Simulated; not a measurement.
What BLYP and r²SCAN50 cost for CH3BF2GeO

CH3BF2GeO has 9 atoms, and is taken here with a charge of −1 and with spin multiplicity 2. A run at the r²SCAN50-D3(BJ)-ATM/def2-mTZVP level (145 basis functions) needed 7.0 s, on 4 threads of an Intel Xeon Platinum 8581C (Emerald Rapids). Every run below took under a minute.

Neighbour distances include: Ge–O 1.81 Å, Ge–C 1.92 Å, B–F 1.32 Å, C–O 1.44 Å. Single points with forces, computed with an electronic-structure code. Settings: unrestricted. Each run used 4 threads of an Intel Xeon Platinum 8581C (Emerald Rapids).

Method               Basis                        Energy (hartree)  Wall time  Notes
BLYP                 aug-pcseg-2 (358 functions)  −2416.96522       33 s
r²SCAN50-D3(BJ)-ATM  def2-mTZVP (145 functions)   −2433.98204       7.0 s      scalar-relativistic

No ratio is drawn from the two times, since the runs differ in settings.

The r²SCAN50-D3(BJ)-ATM/def2-mTZVP run was launched with:
    dft run in.yaml --threads 4 --pin off --events-out ev --progress --plain --max-ram 10444MiB

Each time is the wall time of a single run on a shared host, where other jobs can slow it. The times of the program are those of a development build of December 2026. Unless noted, its times include a search for a lower state from other starts. Results belong to these settings; their convergence is not shown here.
